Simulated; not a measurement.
How long does MP2 take for In9Ga?

In9Ga has 10 atoms, and is taken here as neutral and with spin multiplicity 1. A run at the MP2/def2-SVP level (266 basis functions) needed 56 s, on 4 threads of an Arm Neoverse V2, building on an earlier run. Every run below took under a minute.

Neighbour distances: In–In 2.91 to 3.32 Å, In–Ga 2.74 to 3.04 Å. Single points, run with an electronic-structure code. Settings: def2-SVP (266 functions); no search from other starts; core potential; started from an earlier run. Hardware for each run: 4 threads of an Arm Neoverse V2.

Method     Energy (hartree)  Correlation energy (hartree)  HOMO–LUMO gap (eV)  Dipole (D)  Wall time  Notes
PBE-D4     −3635.95663       –                             0.50                –           12 s
r²SCAN-D4  −3636.79151       –                             0.58                0.28        34 s       also forces
PBE0-D4    −3635.93644       –                             1.44                –           35 s
MP2        −3627.18332       −1.14128                      –                   –           56 s       45 frozen orbitals

No ratio to PBE-D4 is drawn for r²SCAN-D4, PBE0-D4 or MP2, because of different settings or a start from an earlier run.

The MP2 run was launched with:
    dft run in.yaml --threads 4 --pin off --events-out ev --progress --plain --max-ram 6963MiB

Times are wall-clock times, each measured once on a shared host, where other jobs can slow it. The program was a development build of December 2026, and later builds may differ in speed. Results belong to these settings; their convergence is not shown here.
